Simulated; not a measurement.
# The cost of calculations on CH5BSiZn

CH5BSiZn has 9 atoms, and is taken here as neutral and with spin multiplicity 1. A run at the CCSD(T)/def2-TZVPP level (238 basis functions) took 96 s, on 4 threads of an Arm Neoverse V2.

Neighbour distances include: Zn–B 2.07 Å, Si–C 1.88 Å, B–Si 1.83 Å, Si–H 1.49 Å. Single points, run with an electronic-structure code. Each run used 4 threads of an Arm Neoverse V2.

| Method | Basis | Energy (hartree) | Correlation energy (hartree) | HOMO–LUMO gap (eV) | Dipole (D) | Wall time | Notes |
| --- | --- | --- | --- | --- | --- | --- | --- |
| LDA | def2-TZVPP (238 functions) | −2130.07682 | – | 0.98 | – | 1.6 s |  |
| revPBE-D4 | def2-TZVPP (238 functions) | −2134.63362 | – | 1.03 | – | 2.5 s |  |
| B97M-V | def2-TZVPP (238 functions) | −2134.38902 | – | 1.16 | – | 11 s |  |
| r²SCAN-D4 | def2-TZVPP (238 functions) | −2134.71836 | – | 1.25 | 3.15 | 6.0 s | also forces |
| BHLYP-D4 | def2-TZVPP (238 functions) | −2134.72140 | – | 3.97 | – | 3.2 s |  |
| HSE06-D4 | def2-TZVPP (238 functions) | −2134.33642 | – | 1.78 | – | 3.5 s |  |
| PBE0-D4 | def2-TZVPP (238 functions) | −2134.34908 | – | 2.53 | – | 3.1 s |  |
| B2PLYP | def2-TZVPP (238 functions) | −2134.33204 | – | – | – | 6.5 s | 16 frozen orbitals |
| MP2 | def2-QZVPP (434 functions) | −2133.15571 | −0.98264 | – | – | 28 s | 16 frozen orbitals |
| RPA@PBE | def2-TZVPP (238 functions) | −2133.42229 | −1.36895 | – | – | 6.0 s | 16 frozen orbitals |
| CCSD(T) | def2-TZVPP (238 functions) | −2133.06787 | −0.94702 | – | – | 96 s | 16 frozen orbitals |

With matching settings and hardware, B2PLYP/def2-TZVPP took about 4.2 times as long as LDA/def2-TZVPP, RPA@PBE/def2-TZVPP about 3.9 times and CCSD(T)/def2-TZVPP about 62 times. No ratio to LDA/def2-TZVPP is drawn for r²SCAN-D4/def2-TZVPP or MP2/def2-QZVPP, since the runs differ in settings.

The CCSD(T)/def2-TZVPP run was launched with `dft run in.yaml --threads 4 --pin off --events-out ev --progress --plain --max-ram 10444MiB`.

Each time is the wall time of a single run on a shared host, where other jobs can slow it. The program was a development build of December 2026, and later builds may differ in speed. Unless noted, its times include a search for a lower state from other starts. Results belong to these settings; their convergence is not shown here.
